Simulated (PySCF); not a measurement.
# The cost of calculations on C5H8BNO2S

C5H8BNO2S (SMILES CCc1scnc1B(O)O) has 18 atoms, and is taken here as neutral and with spin multiplicity 1. A run at the B3LYP/def2-SVP level (184 basis functions) took 12 s in PySCF, on 1 thread of an AMD EPYC 7R13 (Zen 3). Every run below took under a minute.

Neighbour distances include: C–S 1.74 Å, C–N 1.28 to 1.37 Å, B–O 1.35 to 1.36 Å, C–C 1.37 to 1.53 Å. NMR calculation, computed with PySCF 2.14.0 (with in-house routines). Settings: 6-31G* (160 functions); density fitting. mPW1PW91 took 22 s on 1 thread of an AMD EPYC 7R13 (Zen 3). Result: mean C shielding 99.3 ppm, mean H shielding 28.85 ppm, HOMO–LUMO gap 6.23 eV.

The geometry is the same as above. Single point, run with PySCF 2.14.0 (with in-house routines). Settings: def2-SVP (184 functions); density fitting. B3LYP took 12 s on 1 thread of an AMD EPYC 7R13 (Zen 3). Result: energy −823.29280 hartree, HOMO–LUMO gap 5.84 eV, dipole 0.84 D.

Times are wall-clock times, each measured once on a host shared with other jobs, which makes it rough. The results hold for the settings shown, and need not be converged.
